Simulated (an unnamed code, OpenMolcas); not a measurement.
# BBrF: PBE-QIDH and BHLYP

BBrF (SMILES F[B]Br) has 3 atoms, and is taken here as neutral and with spin multiplicity 4, which need not be its ground state. A run at the BHLYP/ANO-R3 level (162 basis functions) finished in 2.9 min in OpenMolcas, on 1 thread of an Arm Neoverse N1.

Neighbour distances: B–Br 1.88 Å, B–F 1.31 Å. Single point with forces, run with OpenMolcas 26.06. Settings: ANO-R3 (162 functions); unrestricted; DKH2; RICD fitting. BHLYP took 2.9 min on 1 thread of an Arm Neoverse N1. Result: energy −2730.61399 hartree, dipole 4.01 D.

Another geometry was used too. Neighbour distances: B–Br 1.91 Å, B–F 1.30 Å. Single point with forces, run with the unnamed code. Settings: STO-3G (28 functions); unrestricted; PBE-QIDH (11 frozen orbitals). Result: energy −2668.05273 hartree.

The BHLYP/ANO-R3 run was launched with `pymolcas job.inp > job.log`.

Each time is the wall time of a single run on a host shared with other jobs, which makes it rough. The unnamed code was a development build of December 2026. Results belong to these settings; their convergence is not shown here.
